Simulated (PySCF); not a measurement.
C2H7BFGe at 2 levels of theory: results, times and hardware

C2H7BFGe (SMILES C=[CH][GeH2][BH2-]F) has 12 atoms, and is taken here with a charge of −1 and with spin multiplicity 1. An NMR calculation at the PBE0/pcSseg-1 level (144 basis functions) finished in 9.1 s in PySCF, on 1 thread of an Intel Xeon 6975P-C (Granite Rapids). Every run below took under ten seconds.

Neighbour distances include: Ge–C 1.98 Å, B–Ge 2.13 Å, B–F 1.42 Å, C–C 1.34 Å. NMR calculation, run with PySCF 2.14.0 (with in-house routines). Settings: pcSseg-1 (144 functions); density fitting. PBE0 took 9.1 s on 1 thread of an Intel Xeon 6975P-C (Granite Rapids). Result: mean C shielding 39.1 ppm, mean H shielding 26.62 ppm, HOMO–LUMO gap 5.60 eV.

The geometry is the same as above. Single point, computed with PySCF 2.14.0 (with in-house routines). Settings: ma-def2-SVP (143 functions); density fitting; continuum solvent, dichloromethane. ωB97X-D3(BJ) took 5.0 s on 1 thread of an Intel Xeon 6975P-C (Granite Rapids). Result: energy −2281.88165 hartree, HOMO–LUMO gap 9.51 eV.

Each time is the wall time of a single run on a shared host, where other jobs can slow it. The results hold for the settings shown, and need not be converged.
